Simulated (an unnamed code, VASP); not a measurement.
# Timings for Si12CN16: LDA, HSE06 and more

The system is a supercell of composition Si12CN16. A run at the HSE06 level (29 atoms, 1×1×1 shifted k mesh) needed 4.2 s in the unnamed code, on one NVIDIA H100 GPU and 2 threads of an AMD EPYC 7R13 (Zen 3).

Cell: 29 atoms, edges of 7.663, 7.663 and 5.852 Å, angles of 90°, 90° and 120°, 10.26 Å³ per atom. Single points with forces, run with the unnamed code. Settings: a 1×1×1 shifted k mesh; no spin polarisation. Each run used one NVIDIA H100 GPU and 2 threads of an AMD EPYC 7R13 (Zen 3).

| Method | Basis | Gap (eV) | Largest force (eV/Å) | Wall time |
| --- | --- | --- | --- | --- |
| LDA | PAW (an earlier set), 420 eV | 2.07 | 0.424 | 1.6 s |
| PBEsol | PAW (an earlier set), 420 eV | 2.14 | 0.181 | 2.7 s |
| r²SCAN | PAW (an earlier set), 500 eV | 2.62 | 0.221 | 1.9 s |
| HSE06 | PAW (an earlier set), 420 eV | 3.70 | 0.275 | 4.2 s |

No ratio to LDA is drawn for r²SCAN or HSE06, because of different settings or a GPU on a shared host. The gap is 1.63 eV wider with HSE06 than with LDA.

Cell: 29 atoms, edges of 7.663, 7.663 and 5.852 Å, angles of 90°, 90° and 120°, 10.26 Å³ per atom. Its atoms' positions may differ from those above. Single points with forces and stress, computed with VASP 6.6.1. Settings: a 1×1×1 shifted k mesh; no spin polarisation; symmetry off. Hardware for each run: 1 MPI rank on an AMD EPYC (Zen 5).

| Method | Basis | Pressure (GPa) | Largest force (eV/Å) | Notes |
| --- | --- | --- | --- | --- |
| LDA | PAW (C, N, Si), 520 eV | −6.2 | 0.345 |  |
| r²SCAN | PAW (C, N, Si), 580 eV | −3.3 | 0.176 |  |
| HSE06 | PAW (C, N, Si), 520 eV | −5.4 | 0.276 | PRECFOCK = Fast |

r²SCAN and HSE06 include a first step with PBE.

Each step of the HSE06 (VASP) run was launched with `mpirun -np 1 vasp_std > vasp.out`.

Times are wall-clock times, each measured once on a host shared with other jobs, which makes it rough. Other jobs may have used the GPU too. The unnamed code was a development build of December 2026, and later builds may differ in speed. Gaps lie between the cell's highest filled and lowest empty level on the k mesh. The 1×1×1 mesh is coarse, and a denser one would cost more. The results hold for the settings shown, and need not be converged.
